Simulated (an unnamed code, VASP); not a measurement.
Mo2C at 4 levels of theory: results, times and hardware

The system is a crystal of composition Mo2C. A relaxation of cell and atoms at the HSE06 level (3 atoms, 6×6×4 k mesh) needed 2.7 min in the unnamed code, on one NVIDIA H100 GPU and 2 threads of an AMD EPYC 7R13 (Zen 3).

Starting cell: 3 atoms, space group P-3m1, edges of 3.056, 3.056 and 4.639 Å, angles of 90°, 90° and 120°, 12.51 Å³ per atom. Relaxations of cell and atoms, computed with the unnamed code. Settings: no spin polarisation.

Method  Basis        k mesh   Relaxed volume (Å³/atom)  Gap (eV)  Wall time  Hardware                                            Notes
PBE     PAW, 420 eV  10×10×6  12.59                     none      4.9 s      2 threads, Intel Xeon 6975P-C (Granite Rapids)
r²SCAN  PAW, 500 eV  10×10×6  12.48                     none      9.2 s      2 threads, Intel Xeon 6975P-C (Granite Rapids)
HSE06   PAW, 420 eV  6×6×4    12.25                     none      2.7 min    1 × NVIDIA H100 + 2 threads, AMD EPYC 7R13 (Zen 3)  also fields on a grid
PBE0    PAW, 420 eV  6×6×4    12.25                     none      98 s       1 × NVIDIA H100 + 2 threads, AMD EPYC 7R13 (Zen 3)

No ratio to PBE is drawn for r²SCAN, HSE06 or PBE0, since the runs differ in hardware or settings.

The cell is the same as at the start above. Single points with forces and stress, computed with VASP 6.6.1. Settings: no spin polarisation.

Method  Basis                         k mesh  Gap (eV)  Pressure (GPa)  Largest force (eV/Å)  Hardware                                                 Notes
PBE     PAW (C_GW, Mo_sv_GW), 500 eV  5×5×3   none      –               0.014                 1 MPI rank, Intel Xeon Platinum 8375C (Ice Lake)
r²SCAN  PAW (C, Mo_sv), 520 eV        6×6×4   none      0.7             0.029                 1 MPI rank, Intel Xeon Platinum 8488C (Sapphire Rapids)
PBE0    PAW (C, Mo_sv), 520 eV        5×5×3   none      −6.5            0.410                 1 MPI rank, Intel Xeon Platinum 8375C (Ice Lake)         also fields on a grid

Each step of the PBE0 (VASP) run was launched with:
    mpirun -np 1 vasp_std > vasp.out

Each time is the wall time of a single run on a shared host, where other jobs can slow it. Other jobs may have used the GPU too. The times of the unnamed code are those of a development build of December 2026. The 5×5×3 mesh is coarse, and a denser one would cost more. The results hold for the settings shown, and need not be converged.
